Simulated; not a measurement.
The cost of calculations on C2H2ClGaO2

C2H2ClGaO2 (SMILES C#C[O][Ga]([OH])[Cl]) has 8 atoms, and is taken here as neutral and with spin multiplicity 1. A run at the CCSD(T)/def2-TZVPP level (242 basis functions) took 4.5 min, on 4 threads of an Arm Neoverse V2.

Neighbour distances include: Ga–Cl 2.10 Å, Ga–O 1.76 to 1.81 Å, C–O 1.29 Å, C–C 1.20 Å. Single points, computed with an electronic-structure code. Each run used 4 threads of an Arm Neoverse V2.

Method      Basis                       Energy (hartree)  Correlation energy (hartree)  HOMO–LUMO gap (eV)  Dipole (D)  Wall time  Notes
LDA         def2-TZVPP (242 functions)  −2606.77467       –                             3.06                –           1.5 s
BLYP-D4     def2-TZVPP (242 functions)  −2613.09781       –                             3.03                –           2.6 s
B97M-V      def2-TZVPP (242 functions)  −2612.52364       –                             3.52                –           10 s
r²SCAN-D4   def2-TZVPP (242 functions)  −2612.90228       –                             3.66                1.49        6.5 s      also forces
HSE06-D4    def2-TZVPP (242 functions)  −2612.38568       –                             4.59                –           4.6 s
PBE0-D4     def2-TZVPP (242 functions)  −2612.40452       –                             5.36                –           4.1 s
r²SCAN0-D4  def2-TZVPP (242 functions)  −2612.83683       –                             5.70                –           7.0 s
PBE-QIDH    def2-TZVPP (242 functions)  −2611.94757       –                             –                   –           7.5 s      18 frozen orbitals
MP2         def2-QZVPP (447 functions)  −2611.08586       −1.49629                      –                   –           26 s       18 frozen orbitals
RPA@PBE     def2-TZVPP (242 functions)  −2611.23288       −1.79600                      –                   –           8.0 s      18 frozen orbitals
CCSD(T)     def2-TZVPP (242 functions)  −2610.76430       −1.23803                      –                   –           4.5 min    18 frozen orbitals

With matching settings and hardware, PBE-QIDH/def2-TZVPP took about 5.1 times as long as LDA/def2-TZVPP, RPA@PBE/def2-TZVPP about 5.5 times and CCSD(T)/def2-TZVPP about 180 times. No ratio to LDA/def2-TZVPP is drawn for r²SCAN-D4/def2-TZVPP or MP2/def2-QZVPP, since the runs differ in settings.

The CCSD(T)/def2-TZVPP run was launched with:
    dft run in.yaml --threads 4 --pin off --events-out ev --progress --plain --max-ram 10444MiB

Each time is the wall time of a single run on a shared host, where other jobs can slow it. The times of the program are those of a development build of December 2026. Unless noted, its times include a search for a lower state from other starts. Results belong to these settings; their convergence is not shown here.
